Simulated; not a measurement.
# What r²SCAN and CCSD(T) cost for CH6B2Zn

CH6B2Zn has 10 atoms, and is taken here as neutral and with spin multiplicity 1. A run at the CCSD(T)/def2-SVP level (103 basis functions) took 13 s, on 2 threads of an Arm Neoverse V1. Every run below took under a minute.

Neighbour distances: Zn–B 2.25 Å, B–C 1.58 Å, C–H 1.11 Å, B–H 1.23 Å. Single points, run with an electronic-structure code. Each one ran with 2 threads of an Arm Neoverse V1.

| Method | Basis | Energy (hartree) | Correlation energy (hartree) | HOMO–LUMO gap (eV) | Dipole (D) | Wall time | Notes |
| --- | --- | --- | --- | --- | --- | --- | --- |
| PBE0 | def2-TZVPD (216 functions) | −1870.42928 | – | 4.51 | 2.38 | 8.4 s | also forces |
| MP2 | def2-TZVPP (241 functions) | −1869.75281 | −1.25626 | – | – | 7.2 s | 8 frozen orbitals |
| CCSD(T) | def2-SVP (103 functions) | −1868.91796 | −0.76136 | – | – | 13 s | 8 frozen orbitals |

No ratio to PBE0/def2-TZVPD is drawn for MP2/def2-TZVPP or CCSD(T)/def2-SVP, since the runs differ in settings.

Another geometry was used too. Neighbour distances: Zn–B 2.22 Å, B–C 1.58 Å, C–H 1.09 Å, B–H 1.18 Å. Single point, computed with an electronic-structure code. Settings: def2-SVP (103 functions); no search from other starts. r²SCAN-D4 took 2.2 s on 2 threads of an Arm Neoverse V1. Result: energy −1870.36484 hartree.

The CCSD(T)/def2-SVP run was launched with `dft run input.yaml --threads 2 --pin off --max-ram 4350MiB --events-out events.jsonl --progress --plain --runs-dir runs`.

Times are wall-clock times, each measured once on a shared host, where other jobs can slow it. The times of the program are those of a development build of December 2026. Unless noted, its times include a search for a lower state from other starts. The results hold for the settings shown, and need not be converged.
